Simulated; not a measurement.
CHAlFSi: results and run times by method

CHAlFSi has 5 atoms, and is taken here with a charge of −1 and with spin multiplicity 1. A run at the r²SCAN-D4/def2-SVPD level (99 basis functions) needed 1.6 s, on 1 thread of an Intel Xeon 6975P-C (Granite Rapids). Every run below took under ten seconds.

Neighbour distances include: Al–Si 2.53 Å, Al–F 1.73 Å, Si–C 1.78 Å, Al–C 1.92 Å. Single points, computed with an electronic-structure code. Hardware for each run: 1 thread of an Intel Xeon 6975P-C (Granite Rapids).

Method     Basis                     Energy (hartree)  HOMO–LUMO gap (eV)  Wall time  Notes
r²SCAN-D4  def2-SVPD (99 functions)  −670.11768        3.00                1.6 s      no search from other starts
HF         STO-3G (29 functions)     −660.29923        –                   0.12 s

No cost ratio is given, since the runs differ in settings.

The r²SCAN-D4/def2-SVPD run was launched with:
    dft run input.yaml --threads 1 --pin off --max-ram 2610MiB --events-out events.jsonl --progress --plain --runs-dir runs

Each time is the wall time of a single run on a shared host, where other jobs can slow it. The times of the program are those of a development build of December 2026. Unless noted, its times include a search for a lower state from other starts. Results belong to these settings; their convergence is not shown here.
